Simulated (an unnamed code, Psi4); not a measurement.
What PBE and CCSD(T) cost for ReHO4

ReHO4 (SMILES [O]=[Re](=[O])(=[O])[OH]) has 6 atoms, and is taken here as neutral and with spin multiplicity 1. A run at the CCSD(T)/def2-TZVPP level (194 basis functions) needed 2.3 min in the unnamed code, on 4 threads of an Arm Neoverse V1.

Neighbour distances: Re–O 1.69 to 1.86 Å, O–H 0.96 Å. Single points, computed with the unnamed code. Settings: core potential. Each run used 4 threads of an Arm Neoverse V1.

Method     Basis                       Energy (hartree)  Correlation energy (hartree)  HOMO–LUMO gap (eV)  Dipole (D)  Wall time  Notes
LDA        def2-TZVPP (194 functions)  −377.88539        –                             4.54                –           1.0 s
BLYP-D4    def2-TZVPP (194 functions)  −380.08825        –                             4.51                –           2.0 s
B97M-V     def2-TZVPP (194 functions)  −379.99407        –                             5.07                –           7.5 s
r²SCAN-D4  def2-TZVPP (194 functions)  −380.00693        –                             4.94                3.27        3.9 s      also forces
HSE06-D4   def2-TZVPP (194 functions)  −379.73812        –                             6.09                –           2.4 s
PBE0-D4    def2-TZVPP (194 functions)  −379.75064        –                             6.88                –           2.0 s
ωB97X-V    def2-TZVPP (194 functions)  −379.91937        –                             11.47               –           6.0 s
B2PLYP     def2-TZVPP (194 functions)  −379.79520        –                             –                   –           5.5 s      4 frozen orbitals
MP2        def2-QZVPP (346 functions)  −379.48371        −1.73544                      –                   –           11 s       4 frozen orbitals
RPA@PBE    def2-TZVPP (194 functions)  −379.82068        −2.18191                      –                   –           4.7 s      4 frozen orbitals
CCSD(T)    def2-TZVPP (194 functions)  −379.30259        −1.56931                      –                   –           2.3 min    4 frozen orbitals

On like hardware and at like settings, B2PLYP/def2-TZVPP took about 5.5 times as long as LDA/def2-TZVPP, RPA@PBE/def2-TZVPP about 4.7 times and CCSD(T)/def2-TZVPP about 140 times. No ratio to LDA/def2-TZVPP is drawn for r²SCAN-D4/def2-TZVPP or MP2/def2-QZVPP, since the runs differ in settings.

Neighbour distances at the start: Re–O 1.67 to 1.77 Å, O–H 0.96 Å. Geometry optimisations, run with the unnamed code. Settings: core potential.

Method   Basis                      Energy (hartree)  Dipole (D)  Wall time  Hardware
PBE0     def2-SVP (93 functions)    −379.33937        3.48        14 s       1 × NVIDIA H100 + 1 thread, AMD EPYC 7R13 (Zen 3)
PBE0-D4  def2-TZVP (170 functions)  −379.73963        3.29        34 s       4 threads, Arm Neoverse V1

No ratio is drawn from the two times, since the runs differ in hardware and settings.

Neighbour distances: Re–O 1.69 to 1.86 Å, O–H 0.96 Å. Single points, run with Psi4 1.11. Settings: density fitting; core potential. Hardware for each run: 2 threads of an Intel Xeon 6975P-C (Granite Rapids).

Method     Basis                       Energy (hartree)  Correlation energy (hartree)  HOMO–LUMO gap (eV)  Dipole (D)  Notes
PBE-D4     def2-TZVPP (194 functions)  −379.86661        –                             4.54                3.19
r²SCAN-D4  def2-TZVPP (194 functions)  −380.00700        –                             4.94                3.27
B3LYP-D4   def2-TZVPP (194 functions)  −380.11172        –                             6.38                3.26
MP2        def2-QZVPP (346 functions)  −379.48270        −1.73461                      –                   –           4 frozen orbitals; density fitting for correlation
CCSD(T)    def2-TZVPP (194 functions)  −379.30326        −1.57012                      –                   –           4 frozen orbitals; density fitting for correlation

No ratio to PBE-D4/def2-TZVPP is drawn for the higher levels, since the runs differ in settings.

Another geometry was used too. Neighbour distances: Re–O 1.69 to 1.86 Å, O–H 0.97 Å. Single points, computed with the unnamed code. Settings: core potential.

Method   Basis                       Energy (hartree)  Correlation energy (hartree)  Wall time  Hardware                                           Notes
PBE      def2-TZVP (170 functions)   −379.85182        –                             6.0 s      1 thread, AMD EPYC 7R13 (Zen 3)                    unrestricted
HF       def2-TZVP (170 functions)   −377.71693        –                             8.0 s      1 × NVIDIA H100 + 1 thread, AMD EPYC 7R13 (Zen 3)  unrestricted
CCSD(T)  def2-TZVPP (194 functions)  −379.05906        −1.32661                      5.5 s      1 × NVIDIA H100 + 1 thread, AMD EPYC 7R13 (Zen 3)  8 frozen orbitals

No ratio to PBE/def2-TZVP is drawn for CCSD(T)/def2-TZVPP, since the runs differ in hardware and settings.

The CCSD(T)/def2-TZVPP (unnamed code, CPU) run was launched with:
    dft run in.yaml --threads 4 --pin off --events-out ev --progress --plain --max-ram 10444MiB

Times are wall-clock times, each measured once on a shared host, where other jobs can slow it. Other jobs may have used the GPU too. The unnamed code was a development build of December 2026, and later builds may differ in speed. Unless noted, its times include a search for a lower state from other starts. The results hold for the settings shown, and need not be converged.
